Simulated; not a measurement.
# How long does CCSD(T) take for CH4AuNSi?

CH4AuNSi (SMILES C=N[SiH2][Au]) has 8 atoms, and is taken here as neutral and with spin multiplicity 1. A run at the CCSD(T)/def2-TZVP level (163 basis functions) needed 75 s, on 2 threads of an Arm Neoverse V2. Every run below took under five minutes.

Neighbour distances include: Au–Si 2.34 Å, Si–N 1.75 Å, C–N 1.26 Å, Si–H 1.49 Å. Single points, run with an electronic-structure code. Settings: core potential. Hardware for each run: 2 threads of an Arm Neoverse V2.

| Method | Basis | Energy (hartree) | Correlation energy (hartree) | HOMO–LUMO gap (eV) | Dipole (D) | Wall time | Notes |
| --- | --- | --- | --- | --- | --- | --- | --- |
| PBE0 | def2-TZVPD (196 functions) | −520.31452 | – | 4.92 | 1.82 | 6.0 s | also forces |
| CCSD(T) | def2-TZVP (163 functions) | −519.36801 | −0.94298 | – | – | 75 s | 7 frozen orbitals |

No cost ratio is given, since the runs differ in settings.

The CCSD(T)/def2-TZVP run was launched with `dft run input.yaml --threads 2 --pin off --max-ram 4350MiB --events-out events.jsonl --progress --plain --runs-dir runs`.

Times are wall-clock times, each measured once on a host shared with other jobs, which makes it rough. The program was a development build of December 2026, and later builds may differ in speed. Unless noted, its times include a search for a lower state from other starts. The results hold for the settings shown, and need not be converged.
